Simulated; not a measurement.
# Ga4S6 at 3 levels of theory: results, times and hardware

Ga4S6 has 10 atoms, and is taken here with a charge of +1 and with spin multiplicity 2. A run at the PBE0-D4/def2-SVP level (236 basis functions) finished in 35 s, on 4 threads of an Arm Neoverse V2, building on an earlier run. Every run below took under a minute.

Neighbour distances: Ga–Ga 2.87 Å, Ga–S 2.18 to 2.37 Å, S–S 2.13 Å. Single points, computed with an electronic-structure code. Settings: def2-SVP (236 functions); unrestricted; no search from other starts; started from an earlier run. Hardware for each run: 4 threads of an Arm Neoverse V2.
- PBE-D4 (also forces): 11 s; energy −10084.81337 hartree
- r²SCAN-D4: 37 s; energy −10086.79169 hartree
- PBE0-D4: 35 s; energy −10085.14804 hartree

No ratio to PBE-D4 is drawn for r²SCAN-D4 or PBE0-D4, since the runs differ in settings.

The PBE0-D4 run was launched with `dft run in.yaml --threads 4 --pin off --events-out ev --progress --plain --max-ram 6963MiB`.

Times are wall-clock times, each measured once on a host shared with other jobs, which makes it rough. The program was a development build of December 2026, and later builds may differ in speed. Results belong to these settings; their convergence is not shown here.
